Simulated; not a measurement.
# What HF and r²SCAN cost for CH3FGaO

CH3FGaO has 7 atoms, and is taken here with a charge of +1 and with spin multiplicity 1. A run at the r²SCAN-D4/def2-SVP level (89 basis functions) needed 1.4 s, on 2 threads of an Intel Xeon Platinum 8259CL (Cascade Lake). Every run below took under ten seconds.

Neighbour distances: C–F 1.38 Å, C–O 1.40 Å, O–H 0.97 Å, C–H 1.10 Å. No bond of normal length joins CH3FO and Ga, which come within 2.42 Å. Single points, run with an electronic-structure code. Each one ran with 2 threads of an Intel Xeon Platinum 8259CL (Cascade Lake).

| Method | Basis | Energy (hartree) | HOMO–LUMO gap (eV) | Wall time | Notes |
| --- | --- | --- | --- | --- | --- |
| r²SCAN-D4 | def2-SVP (89 functions) | −2139.06459 | 5.46 | 1.4 s | no search from other starts |
| HF | STO-3G (36 functions) | −2111.69986 | – | 1.9 s |  |

No cost ratio is given, since the runs differ in settings.

The r²SCAN-D4/def2-SVP run was launched with `dft run input.yaml --threads 2 --pin off --max-ram 4350MiB --events-out events.jsonl --progress --plain --runs-dir runs`.

Each time is the wall time of a single run on a host shared with other jobs, which makes it rough. The program was a development build of December 2026, and later builds may differ in speed. Unless noted, its times include a search for a lower state from other starts. Results belong to these settings; their convergence is not shown here.
